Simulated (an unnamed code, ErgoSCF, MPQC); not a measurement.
# CHFI: results and run times by method

CHFI (SMILES F[CH]I) has 4 atoms, and is taken here as neutral and with spin multiplicity 2. A run at the CCSD(T)/def2-QZVPP level (226 basis functions) took 8.5 s in the unnamed code, on one NVIDIA H100 GPU and 2 threads of an AMD EPYC 7R13 (Zen 3). Every run below took under a minute.

Neighbour distances: C–I 2.06 Å, C–F 1.32 Å, C–H 1.09 Å. Single points, computed with the unnamed code. Settings: unrestricted; core potential.

| Method | Basis | Energy (hartree) | Correlation energy (hartree) | Dipole (D) | Wall time | Hardware | Notes |
| --- | --- | --- | --- | --- | --- | --- | --- |
| BLYP-D4 | def2-TZVPP (126 functions) | −436.17493 | – | – | 1.7 s | 2 threads, AMD EPYC 7R13 (Zen 3) |  |
| revPBE-D4 | def2-TZVPP (126 functions) | −436.25095 | – | – | 1.9 s | 2 threads, AMD EPYC 7R13 (Zen 3) |  |
| B97M-V | def2-TZVPP (126 functions) | −436.18838 | – | – | 7.5 s | 2 threads, AMD EPYC 7R13 (Zen 3) |  |
| r²SCAN-D4 | def2-TZVPP (126 functions) | −436.29818 | – | 0.98 | 4.0 s | 2 threads, AMD EPYC 7R13 (Zen 3) | also forces |
| HSE06-D4 | def2-TZVPP (126 functions) | −436.10876 | – | – | 2.7 s | 2 threads, AMD EPYC 7R13 (Zen 3) |  |
| PBE0-D4 | def2-TZVPP (126 functions) | −436.11649 | – | – | 2.7 s | 2 threads, AMD EPYC 7R13 (Zen 3) |  |
| r²SCAN0-D4 | def2-TZVPP (126 functions) | −436.25342 | – | – | 4.5 s | 2 threads, AMD EPYC 7R13 (Zen 3) |  |
| PBE-QIDH | def2-TZVPP (126 functions) | −435.93874 | – | – | 3.9 s | 2 threads, AMD EPYC 7R13 (Zen 3) | 6 frozen orbitals |
| RPA@PBE | def2-TZVPP (126 functions) | −435.73263 | −1.23010 | – | 2.9 s | 2 threads, AMD EPYC 7R13 (Zen 3) | 6 frozen orbitals |
| CCSD(T) | def2-TZVPP (126 functions) | −435.43430 | −0.89038 | – | 2.6 s | 1 × NVIDIA H100 + 2 threads, AMD EPYC 7R13 (Zen 3) | 6 frozen orbitals |
| CCSD(T) | def2-QZVPP (226 functions) | −435.62988 | −1.07832 | – | 8.5 s | 1 × NVIDIA H100 + 2 threads, AMD EPYC 7R13 (Zen 3) | 6 frozen orbitals |

No ratio to BLYP-D4/def2-TZVPP is drawn for the higher levels, because of different hardware or settings or searches for a lower state.

Another geometry was used too. Neighbour distances: C–I 2.05 Å, C–F 1.33 Å, C–H 1.07 Å. Single points, run with MPQC 2.3.1. Settings: restricted open-shell; started from an earlier run.

| Method | Basis | Energy (hartree) | Wall time | Hardware | Notes |
| --- | --- | --- | --- | --- | --- |
| PBE | STO-3G (38 functions) | −6988.61405 | 3.3 s | 1 thread, Arm Neoverse V1 |  |
| BHLYP | 6-311G** (111 functions) | −7057.98088 | 41 s | 1 thread, AMD EPYC 9R45 (Zen 5) | Cartesian functions; also forces |

No cost ratio is given, since the runs differ in hardware and settings.

The geometry is the same as just above. Single points, computed with ErgoSCF 3.8. Settings: unrestricted.

| Method | Basis | Energy (hartree) | Dipole (D) | Wall time | Hardware |
| --- | --- | --- | --- | --- | --- |
| Slater | STO-3G (38 functions) | −6976.04213 | 1.26 | 2.4 s | 1 thread, AMD EPYC 9R45 (Zen 5) |
| HF | 3-21G (51 functions) | −7024.36716 | 1.63 | 12 s | 1 thread, AMD EPYC 9R45 (Zen 5) |
| B3LYP5 | 3-21G (51 functions) | −7027.44595 | 1.10 | 16 s | 1 thread, Arm Neoverse V1 |

No ratio to Slater/STO-3G is drawn for B3LYP5/3-21G, since the runs differ in hardware and settings.

The CCSD(T)/def2-QZVPP run was launched with `dft run in.yaml --threads 2 --pin off --events-out ev --progress --plain --max-ram 22528MiB --backend cuda --devices 0, --max-vram 18GiB`.

Times are wall-clock times, each measured once on a shared host, where other jobs can slow it. Other jobs may have used the GPU too. The times of the unnamed code are those of a development build of December 2026. Unless noted, its times include a search for a lower state from other starts. The results hold for the settings shown, and need not be converged.
